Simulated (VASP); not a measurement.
# The cost of calculations on Zn8Sb7

The system is a supercell of composition Zn8Sb7. A run at the r²SCAN level (15 atoms, 3×3×3 shifted k mesh) finished in 13 min in VASP, with 1 MPI rank on an Intel Xeon.

Cell: 15 atoms, edges of 6.279, 7.864 and 8.181 Å, angles of 90.9°, 90.2° and 91°, 26.92 Å³ per atom. Single point with forces and stress, computed with VASP 6.6.1. Settings: plane waves to 440 eV with PAW (Sb, Zn); a 3×3×3 shifted k mesh; no spin polarisation. r²SCAN took 13 min with 1 MPI rank on an Intel Xeon. Result: no gap, pressure 0.1 GPa, largest force 6.608 eV/Å.

The forces show that the atoms are well away from equilibrium. The time of r²SCAN includes a first step with PBE, which took 4.2 min.

Another structure of this composition: 15 atoms, edges of 6.482, 7.868 and 8.227 Å, angles of 89.7°, 90.4° and 91.3°, 27.96 Å³ per atom. Single point with forces and stress, computed with VASP 6.6.1. Settings: plane waves to 520 eV with PAW (Sb, Zn); a 3×2×2 k mesh; no spin polarisation. PBE took 3.0 min with 1 MPI rank on an Intel Xeon 6975P-C (Granite Rapids). Result: no gap, pressure −1.3 GPa, largest force 1.399 eV/Å.

The forces show that the atoms are well away from equilibrium.

Each step of the r²SCAN run was launched with `mpirun -np 1 vasp_std > vasp.out`.

Times are wall-clock times, each measured once on a host shared with other jobs, which makes it rough. The results hold for the settings shown, and need not be converged.
